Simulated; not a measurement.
# C3H5ClOSi: results and run times by method

C3H5ClOSi (SMILES C[SiH](Cl)C#CO) has 11 atoms, and is taken here as neutral and with spin multiplicity 1. A run at the CCSD(T)/def2-TZVPP level (278 basis functions) finished in 4.3 min, on 4 threads of an Arm Neoverse V1.

Neighbour distances include: Si–Cl 2.07 Å, Si–C 1.80 to 1.85 Å, C–O 1.29 Å, C–C 1.21 Å. Single points, run with an electronic-structure code. Hardware for each run: 4 threads of an Arm Neoverse V1.

| Method | Basis | Energy (hartree) | Correlation energy (hartree) | HOMO–LUMO gap (eV) | Dipole (D) | Wall time | Notes |
| --- | --- | --- | --- | --- | --- | --- | --- |
| PBE-D4 | def2-TZVPP (278 functions) | −941.78365 | – | 5.32 | 2.67 | 3.1 s | also forces |
| r²SCAN-D4 | def2-TZVPP (278 functions) | −942.18659 | – | 5.99 | 2.74 | 6.0 s | also forces |
| PBE0-D4 | def2-TZVPP (278 functions) | −941.85797 | – | 7.52 | – | 3.8 s |  |
| ωB97M-V | def2-TZVPP (278 functions) | −942.23342 | – | 11.35 | 2.58 | 14 s | also forces |
| ωB97X-V | def2-TZVPP (278 functions) | −942.17167 | – | 11.91 | – | 9.5 s |  |
| B2PLYP | def2-TZVPP (278 functions) | −941.94624 | – | – | – | 7.0 s | 14 frozen orbitals |
| MP2 | def2-QZVPP (518 functions) | −941.04446 | −1.09406 | – | – | 27 s | 14 frozen orbitals |
| CCSD(T) | def2-TZVPP (278 functions) | −941.02597 | −1.10564 | – | – | 4.3 min | 14 frozen orbitals |

At the same numerical settings on the same kind of machine, r²SCAN-D4/def2-TZVPP took about 2.0 times as long as PBE-D4/def2-TZVPP, and ωB97M-V/def2-TZVPP about 4.4 times. No ratio to PBE-D4/def2-TZVPP is drawn for the other higher levels, since the runs differ in settings.

The CCSD(T)/def2-TZVPP run was launched with `dft run in.yaml --threads 4 --pin off --events-out ev --progress --plain --max-ram 10444MiB`.

Each time is the wall time of a single run on a shared host, where other jobs can slow it. The times of the program are those of a development build of December 2026. Unless noted, its times include a search for a lower state from other starts. Results belong to these settings; their convergence is not shown here.
